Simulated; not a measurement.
What PBE and CCSD(T) cost for Sn5

Sn5 has 5 atoms, and is taken here with a charge of +1 and with spin multiplicity 2. A run at the CCSD(T)/def2-SVP level (130 basis functions) needed 3.9 min, on 4 threads of an Arm Neoverse V1, building on an earlier run. Every run below took under five minutes.

Neighbour distances: Sn–Sn 2.81 to 3.19 Å. Single points, computed with an electronic-structure code. Settings: unrestricted; no search from other starts. Each run used 4 threads of an Arm Neoverse V1.

Method     Basis                      Energy (hartree)  Correlation energy (hartree)  Wall time  Notes
BLYP-D4    def2-TZVP (250 functions)  −1071.21372       –                             10 s       core potential; started from an earlier run
PBE-D4     def2-TZVP (250 functions)  −1071.44841       –                             9.5 s      core potential; started from an earlier run; also forces
r²SCAN-D4  def2-TZVP (250 functions)  −1071.82395       –                             57 s       core potential; started from an earlier run
HF         STO-3G (135 functions)     −29816.39909      –                             19 s
PBE0-D4    def2-TZVP (250 functions)  −1071.46424       –                             33 s       core potential; started from an earlier run
MP2        def2-TZVP (250 functions)  −1068.19351       −1.54588                      59 s       20 frozen orbitals; core potential; started from an earlier run
CCSD(T)    def2-SVP (130 functions)   −1067.14916       −0.53372                      3.9 min    20 frozen orbitals; core potential; started from an earlier run

No ratio to PBE-D4/def2-TZVP is drawn for the higher levels, since the runs differ in settings. ⟨S²⟩ of the unrestricted determinant reaches 1.96, against 0.75 for a pure spin state.

The CCSD(T)/def2-SVP run was launched with:
    dft run in.yaml --threads 4 --pin off --events-out ev --progress --plain --max-ram 4787MiB

Times are wall-clock times, each measured once on a host shared with other jobs, which makes it rough. The program was a development build of December 2026, and later builds may differ in speed. The results hold for the settings shown, and need not be converged.
